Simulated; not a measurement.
# The cost of calculations on MgGaNH5O

MgGaNH5O has 9 atoms, and is taken here as neutral and with spin multiplicity 2. A run at the r²SCAN-D4/def2-SVP level (103 basis functions) needed 4.5 s, on 2 threads of an Arm Neoverse V1. Every run below took under ten seconds.

Neighbour distances include: Mg–Ga 2.88 Å, Ga–O 1.95 Å, Ga–N 1.84 Å, Mg–O 1.87 Å. Single points, run with an electronic-structure code. Settings: unrestricted. Hardware for each run: 2 threads of an Arm Neoverse V1.

| Method | Basis | Energy (hartree) | Wall time | Notes |
| --- | --- | --- | --- | --- |
| r²SCAN-D4 | def2-SVP (103 functions) | −2257.43848 | 4.5 s | no search from other starts |
| HF | STO-3G (42 functions) | −2228.50902 | 0.77 s |  |

No ratio is drawn from the two times, since the runs differ in settings.

The r²SCAN-D4/def2-SVP run was launched with `dft run input.yaml --threads 2 --pin off --max-ram 4350MiB --events-out events.jsonl --progress --plain --runs-dir runs`.

Each time is the wall time of a single run on a host shared with other jobs, which makes it rough. The times of the program are those of a development build of December 2026. Unless noted, its times include a search for a lower state from other starts. The results hold for the settings shown, and need not be converged.
